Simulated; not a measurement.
# Al3P2 at 5 levels of theory: results, times and hardware

Al3P2 has 5 atoms, and is taken here with a charge of +1 and with spin multiplicity 1. A run at the PBE0-D4/def2-TZVP level (185 basis functions) finished in 3.0 s, on 4 threads of an Arm Neoverse V1, building on an earlier run.

Neighbour distances: Al–P 2.21 to 2.24 Å. Single points, run with an electronic-structure code. Settings: def2-TZVP (185 functions); no search from other starts; started from an earlier run. Each run used 4 threads of an Arm Neoverse V1.

| Method | Energy (hartree) | HOMO–LUMO gap (eV) | Wall time | Notes |
| --- | --- | --- | --- | --- |
| BLYP-D4 | −1409.81221 | 0.11 | 1.8 s |  |
| PBE-D4 | −1409.06175 | 0.18 | 2.2 s | also forces |
| B97M-V | −1409.40285 | 0.23 | 7.5 s |  |
| r²SCAN-D4 | −1409.61742 | 0.25 | 4.8 s |  |
| PBE0-D4 | −1409.15160 | 0.93 | 3.0 s |  |

No ratio to PBE-D4 is drawn for B97M-V, r²SCAN-D4 or PBE0-D4, since the runs differ in settings.

The PBE0-D4 run was launched with `dft run in.yaml --threads 4 --pin off --events-out ev --progress --plain --max-ram 4787MiB`.

Each time is the wall time of a single run on a shared host, where other jobs can slow it. The program was a development build of December 2026, and later builds may differ in speed. The results hold for the settings shown, and need not be converged.
